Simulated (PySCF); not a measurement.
# C5H7FO2 at 3 levels of theory: results, times and hardware

C5H7FO2 (SMILES COC1(F)C=COC1) has 15 atoms, and is taken here as neutral and with spin multiplicity 1. An NMR calculation at the PBE0/pcSseg-1 level (171 basis functions) finished in 28 s in PySCF, on 1 thread of an Arm Neoverse V1. Every run below took under a minute.

Neighbour distances: C–F 1.41 Å, C–O 1.35 to 1.42 Å, C–C 1.33 to 1.54 Å, C–H 1.07 to 1.09 Å. NMR calculations, run with PySCF 2.14.0 (with in-house routines). Settings: density fitting. Each run used 1 thread of an Arm Neoverse V1.

| Method | Basis | Mean C shielding (ppm) | Mean H shielding (ppm) | HOMO–LUMO gap (eV) | Wall time | Notes |
| --- | --- | --- | --- | --- | --- | --- |
| BP86 | def2-SVP (147 functions) | 92.4 | 27.32 | 4.88 | 24 s |  |
| PBE0 | pcSseg-1 (171 functions) | 80.5 | 27.06 | 7.15 | 28 s | also field gradients and fields on a grid |
| WP04 | def2-SVP (147 functions) | 86.7 | 27.73 | 6.12 | 15 s |  |

On like hardware and at like settings, WP04/def2-SVP took about 0.65 times as long as BP86/def2-SVP. A ratio under one can come from fewer iterations or a quieter host. No ratio to BP86/def2-SVP is drawn for PBE0/pcSseg-1, since the runs differ in settings.

Each time is the wall time of a single run on a shared host, where other jobs can slow it. The results hold for the settings shown, and need not be converged.
